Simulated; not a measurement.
# The cost of calculations on C3H2F

C3H2F has 6 atoms, and is taken here as neutral and with spin multiplicity 2. A run at the CCSD(T)/def2-TZVPP level (152 basis functions) needed 89 s, on 2 threads of an Arm Neoverse V2. Every run below took under five minutes.

Neighbour distances: C–F 1.33 Å, C–C 1.33 to 1.38 Å, C–H 1.08 to 1.11 Å. Single points, computed with an electronic-structure code. Settings: def2-TZVPP (152 functions); unrestricted. Hardware for each run: 2 threads of an Arm Neoverse V2.
- PBE-D4: 3.2 s; energy −215.00248 hartree
- r²SCAN-D4: 12 s; energy −215.13516 hartree
- B3LYP-D4: 3.8 s; energy −215.25594 hartree
- PBE0-D4: 6.0 s; energy −215.00784 hartree
- ωB97M-V: 11 s; energy −215.17578 hartree
- CCSD(T) (4 frozen orbitals): 89 s; energy −214.83417 hartree, correlation energy −0.71129 hartree

No ratio to PBE-D4 is drawn for the higher levels, because of different settings or searches for a lower state. ⟨S²⟩ of the unrestricted determinant reaches 1.05, against 0.75 for a pure spin state.

The CCSD(T) run was launched with `dft run in.yaml --threads 2 --pin off --events-out ev --progress --plain --max-ram 4352MiB`.

Each time is the wall time of a single run on a host shared with other jobs, which makes it rough. The times of the program are those of a development build of December 2026. Unless noted, its times include a search for a lower state from other starts. The results hold for the settings shown, and need not be converged.
